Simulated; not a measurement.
How long does B3LYP take for BH3SCl?

BH3SCl (SMILES [SH2+]BCl) has 6 atoms, and is taken here with a charge of +1 and with spin multiplicity 1. A run at the B3LYP-D4/def2-TZVP level (123 basis functions) took 1.7 s, on 1 thread of an Intel Xeon Platinum 8581C (Emerald Rapids). Every run below took under five minutes.

Neighbour distances at the start: B–Cl 1.62 Å, B–S 2.01 Å, S–H 1.35 Å, B–H 1.17 Å. Geometry optimisation, run with an electronic-structure code. Settings: def2-SVP (65 functions). PBE0-D4 took 93 s on 1 thread of an Intel Xeon at 2.5 GHz (Skylake/Cascade Lake). Result: energy −884.16754 hartree.

A busy host probably lengthened the run of PBE0-D4.

Another geometry was used too. Neighbour distances: B–Cl 1.68 Å, B–S 1.95 Å, S–H 1.35 Å, B–H 1.18 Å. Single point with forces, computed with an electronic-structure code. Settings: def2-TZVP (123 functions). B3LYP-D4 took 1.7 s on 1 thread of an Intel Xeon Platinum 8581C (Emerald Rapids). Result: energy −884.85944 hartree.

The B3LYP-D4/def2-TZVP run was launched with:
    dft run input.yaml --threads 1 --pin off --max-ram 2560MiB --backend cpu --events-out ev --progress --plain --runs-dir out

Times are wall-clock times, each measured once on a host shared with other jobs, which makes it rough. The times of the program are those of a development build of December 2026. Unless noted, its times include a search for a lower state from other starts. The results hold for the settings shown, and need not be converged.
